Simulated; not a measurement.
# IBr2: results and run times by method

IBr2 has 3 atoms, and is taken here with a charge of −1 and with spin multiplicity 3, which need not be its ground state. A run at the PBE0-D4/def2-TZVPD level (173 basis functions) took 42 s, on 4 threads of an Arm Neoverse V1. Every run below took under a minute.

Neighbour distances: I–Br 2.72 Å. Single points, computed with an electronic-structure code. Settings: def2-TZVPD (173 functions); unrestricted; no search from other starts; core potential. Each one ran with 4 threads of an Arm Neoverse V1.

| Method | Energy (hartree) | Wall time | Notes |
| --- | --- | --- | --- |
| PBE-D4 | −5445.30787 | 16 s | started from an earlier run |
| r²SCAN-D4 | −5446.16846 | 40 s | started from an earlier run |
| PBE0-D4 | −5445.49744 | 42 s |  |

No ratio to PBE-D4 is drawn for r²SCAN-D4 or PBE0-D4, because of different settings or a start from an earlier run. The highest filled level lies above zero in at least one run, where the extra charge is then held only by the finite basis.

The PBE0-D4 run was launched with `dft run in.yaml --threads 4 --pin off --events-out ev --progress --plain --max-ram 3916MiB`.

Times are wall-clock times, each measured once on a shared host, where other jobs can slow it. The times of the program are those of a development build of December 2026. Results belong to these settings; their convergence is not shown here.
